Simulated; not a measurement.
# C4H6ClF at 2 levels of theory: results, times and hardware

C4H6ClF (SMILES FCC1(Cl)CC1) has 12 atoms, and is taken here as neutral and with spin multiplicity 1. A run at the r²SCAN-D4/def2-SVP level (118 basis functions) took 1.1 s, on 2 threads of an Intel Xeon 6975P-C (Granite Rapids). Every run below took under ten seconds.

Neighbour distances: C–Cl 1.77 Å, C–F 1.37 Å, C–C 1.50 to 1.51 Å, C–H 1.08 to 1.10 Å. Single points, computed with an electronic-structure code. Each run used 2 threads of an Intel Xeon 6975P-C (Granite Rapids).

| Method | Basis | Energy (hartree) | Wall time | Notes |
| --- | --- | --- | --- | --- |
| r²SCAN-D4 | def2-SVP (118 functions) | −715.53801 | 1.1 s | no search from other starts |
| HF | STO-3G (40 functions) | −705.69229 | 0.14 s |  |

No cost ratio is given, since the runs differ in settings.

The r²SCAN-D4/def2-SVP run was launched with `dft run input.yaml --threads 2 --pin off --max-ram 4350MiB --events-out events.jsonl --progress --plain --runs-dir runs`.

Each time is the wall time of a single run on a host shared with other jobs, which makes it rough. The program was a development build of December 2026, and later builds may differ in speed. Unless noted, its times include a search for a lower state from other starts. The results hold for the settings shown, and need not be converged.
